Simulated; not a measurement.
# How long does CCSD(T) take for C3H6N2Si2?

C3H6N2Si2 (SMILES C#C[SiH](C#N)N[SiH3]) has 13 atoms, and is taken here as neutral and with spin multiplicity 1. A run at the CCSD(T)/def2-SVP level (136 basis functions) needed 46 s, on 2 threads of an Intel Xeon at 2.5 GHz (Skylake/Cascade Lake). Every run below took under a minute.

Neighbour distances include: Si–N 1.72 to 1.76 Å, Si–C 1.83 to 1.87 Å, C–N 1.16 Å, C–C 1.22 Å. Single points, computed with an electronic-structure code. Each run used 2 threads of an Intel Xeon at 2.5 GHz (Skylake/Cascade Lake).

| Method | Basis | Energy (hartree) | Correlation energy (hartree) | Wall time | Notes |
| --- | --- | --- | --- | --- | --- |
| MP2 | def2-TZVPP (323 functions) | −805.06559 | −1.08216 | 36 s | 15 frozen orbitals |
| CCSD(T) | def2-SVP (136 functions) | −804.47818 | −0.97031 | 46 s | 15 frozen orbitals |

No ratio is drawn from the two times, since the runs differ in settings.

Another geometry was used too. Neighbour distances include: Si–N 1.73 to 1.74 Å, Si–C 1.85 to 1.87 Å, C–N 1.15 Å, C–C 1.20 Å. Single point, run with an electronic-structure code. Settings: def2-SVP (136 functions); no search from other starts. r²SCAN-D4 took 3.6 s on 4 threads of an Arm Neoverse V1. Result: energy −805.84542 hartree.

The CCSD(T)/def2-SVP run was launched with `dft run input.yaml --threads 2 --pin off --max-ram 5220MiB --events-out events.jsonl --progress --plain --runs-dir runs`.

Each time is the wall time of a single run on a shared host, where other jobs can slow it. The times of the program are those of a development build of December 2026. Unless noted, its times include a search for a lower state from other starts. The results hold for the settings shown, and need not be converged.
